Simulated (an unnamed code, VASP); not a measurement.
# CaZn2H10O8: results and run times by method

The system is a periodic cell of composition CaZn2H10O8. A run at the r²SCAN level (42 atoms, 4×2×3 k mesh) finished in 3.7 min in the unnamed code, on 1 thread of an Arm Neoverse V1.

Cell: 42 atoms, space group P2_1/c, edges of 6.215, 9.976 and 6.925 Å, angles of 90°, 106.4° and 90°, 9.80 Å³ per atom. Single points with forces, stress, populations, fields on a grid and field gradients, computed with the unnamed code. Settings: a 4×2×3 k mesh; no spin polarisation. Hardware for each run: 1 thread of an Arm Neoverse V1.

| Method | Basis | Gap (eV) | Pressure (GPa) | Largest force (eV/Å) | Wall time |
| --- | --- | --- | --- | --- | --- |
| PBE | PAW, 420 eV | 3.44 | −0.5 | 0.224 | 1.8 min |
| r²SCAN | PAW, 500 eV | 3.88 | −4.0 | 0.648 | 3.7 min |

No ratio is drawn from the two times, since the runs differ in settings.

The cell is the same as above. Single point with forces, stress and field gradients, computed with VASP 6.6.1. Settings: plane waves to 580 eV with PAW (Ca_sv, H, O, Zn); a 4×2×3 k mesh; no spin polarisation. r²SCAN result: gap 3.87 eV, pressure −3.7 GPa, largest force 0.516 eV/Å.

The forces show that the atoms are well away from equilibrium. r²SCAN includes a first step with PBE.

The r²SCAN (unnamed code) run was launched with `dft run input.yaml --threads 1 --pin off --max-ram 2560MiB --backend cpu --events-out ev --progress --plain --runs-dir out`.

Times are wall-clock times, each measured once on a host shared with other jobs, which makes it rough. The unnamed code was a development build of December 2026, and later builds may differ in speed. Gaps are read on the k mesh, which can miss the band edges. Results belong to these settings; their convergence is not shown here.
